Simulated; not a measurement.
How long does RPA@PBE take for C3H11BO2?

C3H11BO2 has 17 atoms, and is taken here as neutral and with spin multiplicity 1. A run at the RPA@PBE/def2-TZVPP level (340 basis functions) needed 11 s, on 4 threads of an Arm Neoverse V2. Every run below took under a minute.

Neighbour distances include: C–O 1.42 Å, B–O 1.37 Å, B–C 1.57 Å, O–H 0.96 to 0.97 Å. No bond of normal length joins C3H9BO and H2O, which come within 1.90 Å. Single points, computed with an electronic-structure code. Each run used 4 threads of an Arm Neoverse V2.

Method     Basis                        Energy (hartree)  Correlation energy (hartree)  HOMO–LUMO gap (eV)  Dipole (D)  Wall time  Notes
LDA        def2-TZVPP (340 functions)   −293.89651        –                             5.59                –           1.9 s
BLYP-D4    def2-TZVPP (340 functions)   −296.32864        –                             5.72                –           3.3 s
B97M-V     def2-TZVPP (340 functions)   −296.39225        –                             6.61                –           14 s
r²SCAN-D4  def2-TZVPP (340 functions)   −296.25579        –                             6.47                3.14        7.0 s      also forces
HF         aug-pcseg-2 (529 functions)  −294.59125        –                             –                   3.32        21 s       also forces
HSE06-D4   def2-TZVPP (340 functions)   −296.06511        –                             7.74                –           4.6 s
LC-ωPBE    def2-TZVPP (340 functions)   −296.24828        –                             13.72               –           3.7 s
PBE0-D4    def2-TZVPP (340 functions)   −296.08240        –                             8.54                –           4.3 s
B2PLYP     def2-TZVPP (340 functions)   −296.18174        –                             –                   –           10 s       6 frozen orbitals
MP2        def2-TZVPP (340 functions)   −295.73811        −1.13430                      –                   –           6.5 s      6 frozen orbitals
RPA@PBE    def2-TZVPP (340 functions)   −296.40324        −1.85995                      –                   –           11 s       6 frozen orbitals
CCSD(T)    def2-SVP (139 functions)     −295.25809        −0.99984                      –                   –           24 s       6 frozen orbitals

At the same numerical settings on the same kind of machine, B2PLYP/def2-TZVPP took about 5.2 times as long as LDA/def2-TZVPP, MP2/def2-TZVPP about 3.4 times and RPA@PBE/def2-TZVPP about 5.8 times. No ratio to LDA/def2-TZVPP is drawn for r²SCAN-D4/def2-TZVPP or CCSD(T)/def2-SVP, since the runs differ in settings.

The RPA@PBE/def2-TZVPP run was launched with:
    dft run in.yaml --threads 4 --pin off --events-out ev --progress --plain --max-ram 11315MiB

Each time is the wall time of a single run on a host shared with other jobs, which makes it rough. The times of the program are those of a development build of December 2026. Unless noted, its times include a search for a lower state from other starts. Results belong to these settings; their convergence is not shown here.
